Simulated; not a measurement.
# The cost of calculations on WH4O3Cl2

WH4O3Cl2 has 10 atoms, and is taken here as neutral and with spin multiplicity 1. A geometry optimisation at the PBE0-D4/def2-SVP level (130 basis functions) took 37 s, on 4 threads of an Arm Neoverse V1. Every run below took under a minute.

Neighbour distances at the start: W–Cl 2.33 to 2.40 Å, W–O 1.85 to 1.88 Å, W–H 1.72 Å, O–H 0.96 to 0.97 Å. Geometry optimisation, run with an electronic-structure code. Settings: def2-SVP (130 functions); core potential. PBE0-D4 took 37 s on 4 threads of an Arm Neoverse V1. Result: energy −1214.72477 hartree, dipole 3.17 D.

Neighbour distances at the start: W–Cl 2.38 to 2.53 Å, W–O 1.87 to 1.88 Å, W–H 1.72 Å, O–H 0.98 Å. Geometry optimisation, run with an electronic-structure code. Settings: def2-SVP (130 functions); core potential. PBE took 16 s on 4 threads of an Arm Neoverse V2. Result: energy −1214.71973 hartree, dipole 2.97 D.

The PBE0-D4 run was launched with `dft run input.yaml --threads 4 --pin off --max-ram 5120MiB --backend cpu --events-out ev --progress --plain --runs-dir out`.

Times are wall-clock times, each measured once on a host shared with other jobs, which makes it rough. The program was a development build of December 2026, and later builds may differ in speed. Unless noted, its times include a search for a lower state from other starts. The results hold for the settings shown, and need not be converged.
